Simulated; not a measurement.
# What PBE and HSE06 cost for AlSi48C47

The system is a supercell of composition AlSi48C47 with a charge of −1 per cell. A run at the HSE06 level (96 atoms, 1×1×1 shifted k mesh) finished in 3.5 min, on 8 threads of an Arm Neoverse V1, building on an earlier run. Every run below took under five minutes.

Cell: 96 atoms, edges of 10.718, 10.718 and 10.129 Å, angles of 90°, 90° and 120°, 10.50 Å³ per atom. Single points with forces, run with an electronic-structure code. Settings: no spin polarisation. Each run used 8 threads of an Arm Neoverse V1.

| Method | Basis | k mesh | Gap (eV) | Largest force (eV/Å) | Wall time | Notes |
| --- | --- | --- | --- | --- | --- | --- |
| PBE | PAW (an earlier set), 420 eV | 2×2×2 shifted | 1.41 | 0.072 | 43 s | started from an earlier run; also populations and analysis of states |
| r²SCAN | PAW (an earlier set), 500 eV | 1×1×1 shifted | 1.88 | 0.234 | 22 s |  |
| HSE06 | PAW (an earlier set), 420 eV | 1×1×1 shifted | 2.39 | 0.161 | 3.5 min | started from an earlier run; also populations and analysis of states |

No ratio to PBE is drawn for r²SCAN or HSE06, since the runs differ in settings.

The HSE06 run was launched with `dft run input.yaml --threads 8 --pin off --max-ram 19783MiB --backend cpu --events-out ev --progress --plain --runs-dir out`.

Each time is the wall time of a single run on a host shared with other jobs, which makes it rough. The program was a development build of December 2026, and later builds may differ in speed. Gaps lie between the cell's highest filled and lowest empty level on the k mesh. The results hold for the settings shown, and need not be converged.
